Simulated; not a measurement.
# How long does HSE06 take for Al36CN35H?

The system is a supercell of composition Al36CN35H with a charge of −1 per cell. A run at the HSE06 level (73 atoms, 1×1×1 shifted k mesh) took 3.2 min, on 8 threads of an Arm Neoverse V2, building on an earlier run. Every run below took under five minutes.

Cell: 73 atoms, edges of 9.389, 9.389 and 10.035 Å, angles of 90°, 90° and 120°, 10.49 Å³ per atom. Single points with forces, run with an electronic-structure code. Settings: spin-polarised; total moment held. Each run used 8 threads of an Arm Neoverse V2.
- PBE (plane waves to 420 eV with PAW (an earlier set); 2×2×2 shifted mesh; started from an earlier run; also populations, field gradients and analysis of states): 60 s; gap 0.85 eV, largest force 0.077 eV/Å, net moment 1.00 μB
- r²SCAN (plane waves to 500 eV with PAW (an earlier set); 1×1×1 shifted mesh): 26 s; gap 1.53 eV, largest force 0.091 eV/Å, net moment 1.00 μB
- HSE06 (plane waves to 420 eV with PAW (an earlier set); 1×1×1 shifted mesh; started from an earlier run; also populations, field gradients and analysis of states): 3.2 min; gap 2.13 eV, largest force 0.125 eV/Å, net moment 1.00 μB

No ratio to PBE is drawn for r²SCAN or HSE06, since the runs differ in settings.

The HSE06 run was launched with `dft run input.yaml --threads 8 --pin off --max-ram 19783MiB --backend cpu --events-out ev --progress --plain --runs-dir out`.

Times are wall-clock times, each measured once on a shared host, where other jobs can slow it. The times of the program are those of a development build of December 2026. With spin, its times can include a search for a lower state. Gaps lie between the cell's highest filled and lowest empty level on the k mesh. The 1×1×1 mesh is coarse, and a denser one would cost more. The results hold for the settings shown, and need not be converged.
